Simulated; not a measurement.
# SnSi2H5 at 4 levels of theory: results, times and hardware

SnSi2H5 (SMILES [SiH2]=[Sn][SiH3]) has 8 atoms, and is taken here as neutral and with spin multiplicity 2. A run at the CCSD(T)/def2-SVP level (87 basis functions) needed 17 s, on 2 threads of an Arm Neoverse V2. Every run below took under a minute.

Neighbour distances: Sn–Si 2.55 to 2.66 Å, Si–H 1.50 Å. Single points, run with an electronic-structure code. Settings: unrestricted; core potential. Each one ran with 2 threads of an Arm Neoverse V2.

| Method | Basis | Energy (hartree) | Correlation energy (hartree) | Dipole (D) | Wall time | Notes |
| --- | --- | --- | --- | --- | --- | --- |
| PBE0 | def2-TZVPD (187 functions) | −796.01940 | – | 0.97 | 14 s | also forces |
| MP2 | def2-TZVPP (204 functions) | −794.65065 | −0.54621 | – | 16 s | 14 frozen orbitals |
| CCSD(T) | def2-SVP (87 functions) | −794.24418 | −0.35021 | – | 17 s | 14 frozen orbitals |

No ratio to PBE0/def2-TZVPD is drawn for MP2/def2-TZVPP or CCSD(T)/def2-SVP, since the runs differ in settings.

Another geometry was used too. Neighbour distances: Sn–Si 2.47 to 2.59 Å, Si–H 1.47 Å. Single point, computed with an electronic-structure code. Settings: def2-SVP (87 functions); unrestricted; no search from other starts; core potential. r²SCAN-D4 took 3.3 s on 2 threads of an Arm Neoverse V2. Result: energy −796.07448 hartree.

The CCSD(T)/def2-SVP run was launched with `dft run input.yaml --threads 2 --pin off --max-ram 4350MiB --events-out events.jsonl --progress --plain --runs-dir runs`.

Times are wall-clock times, each measured once on a host shared with other jobs, which makes it rough. The times of the program are those of a development build of December 2026. Unless noted, its times include a search for a lower state from other starts. The results hold for the settings shown, and need not be converged.
